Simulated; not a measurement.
# What PBE and CCSD cost for InH2SeCl

InH2SeCl has 5 atoms, and is taken here with a charge of +1 and with spin multiplicity 2. A run at the CCSD/def2-SVPD level (116 basis functions) needed 4.0 min, on 1 thread of an Arm Neoverse V2. Every run below took under five minutes.

Neighbour distances: In–Se 2.48 Å, In–Cl 2.33 Å, In–H 1.70 Å, Se–H 1.47 Å. Single points, run with an electronic-structure code. Settings: def2-SVPD (116 functions); unrestricted; core potential. Each run used 1 thread of an Arm Neoverse V2.

| Method | Energy (hartree) | Correlation energy (hartree) | Wall time | Notes |
| --- | --- | --- | --- | --- |
| BLYP | −3052.37348 | – | 70 s |  |
| PBE | −3051.83564 | – | 64 s |  |
| r²SCAN | −3052.42080 | – | 2.6 min |  |
| HF | −3049.05038 | – | 28 s |  |
| PBE0 | −3051.94596 | – | 43 s |  |
| MP2 | −3049.49607 | −0.44569 | 24 s | 18 frozen orbitals |
| CCSD | −3049.52795 | −0.47757 | 4.0 min | 18 frozen orbitals |

No ratio to PBE is drawn for the higher levels, because of different settings or searches for a lower state. MP2 gives 93 % of the correlation energy of CCSD.

The CCSD run was launched with `dft run molecule.yaml --threads 1 --pin off --max-ram 2610MiB --events-out events.jsonl --progress --plain --runs-dir runs`.

Each time is the wall time of a single run on a shared host, where other jobs can slow it. The times of the program are those of a development build of December 2026. Unless noted, its times include a search for a lower state from other starts. Results belong to these settings; their convergence is not shown here.
